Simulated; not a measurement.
# The cost of calculations on C3H3FSZn

C3H3FSZn (SMILES [F][Zn][C]1=CCS1) has 9 atoms, and is taken here as neutral and with spin multiplicity 1. A run at the CCSD(T)/def2-TZVPP level (272 basis functions) took 4.9 min, on 4 threads of an Arm Neoverse V2. Every run below took under ten minutes.

Neighbour distances include: Zn–F 1.75 Å, Zn–C 1.89 Å, C–S 1.78 to 1.84 Å, C–C 1.34 to 1.49 Å. Single points, run with an electronic-structure code. Hardware for each run: 4 threads of an Arm Neoverse V2.

| Method | Basis | Energy (hartree) | Correlation energy (hartree) | HOMO–LUMO gap (eV) | Dipole (D) | Wall time | Notes |
| --- | --- | --- | --- | --- | --- | --- | --- |
| LDA | def2-TZVPP (272 functions) | −2387.68467 | – | 3.50 | – | 1.6 s |  |
| revPBE-D4 | def2-TZVPP (272 functions) | −2393.41202 | – | 3.56 | – | 2.4 s |  |
| B97M-V | def2-TZVPP (272 functions) | −2393.15106 | – | 3.86 | – | 12 s |  |
| r²SCAN-D4 | def2-TZVPP (272 functions) | −2393.49217 | – | 3.88 | 3.24 | 5.5 s | also forces |
| BHLYP-D4 | def2-TZVPP (272 functions) | −2393.49084 | – | 7.18 | – | 4.4 s |  |
| HSE06-D4 | def2-TZVPP (272 functions) | −2393.00510 | – | 4.67 | – | 4.6 s |  |
| PBE0-D4 | def2-TZVPP (272 functions) | −2393.02485 | – | 5.44 | – | 4.0 s |  |
| PBE-QIDH | def2-TZVPP (272 functions) | −2392.65368 | – | – | – | 7.5 s | 18 frozen orbitals |
| MP2 | def2-QZVPP (488 functions) | −2391.77488 | −1.51674 | – | – | 28 s | 18 frozen orbitals |
| RPA@PBE | def2-TZVPP (272 functions) | −2392.14932 | −2.05354 | – | – | 6.5 s | 18 frozen orbitals |
| CCSD(T) | def2-TZVPP (272 functions) | −2391.63800 | −1.44348 | – | – | 4.9 min | 18 frozen orbitals |

With matching settings and hardware, PBE-QIDH/def2-TZVPP took about 4.8 times as long as LDA/def2-TZVPP, RPA@PBE/def2-TZVPP about 4.2 times and CCSD(T)/def2-TZVPP about 190 times. No ratio to LDA/def2-TZVPP is drawn for r²SCAN-D4/def2-TZVPP or MP2/def2-QZVPP, since the runs differ in settings.

The CCSD(T)/def2-TZVPP run was launched with `dft run in.yaml --threads 4 --pin off --events-out ev --progress --plain --max-ram 10444MiB`.

Times are wall-clock times, each measured once on a host shared with other jobs, which makes it rough. The times of the program are those of a development build of December 2026. Unless noted, its times include a search for a lower state from other starts. The results hold for the settings shown, and need not be converged.
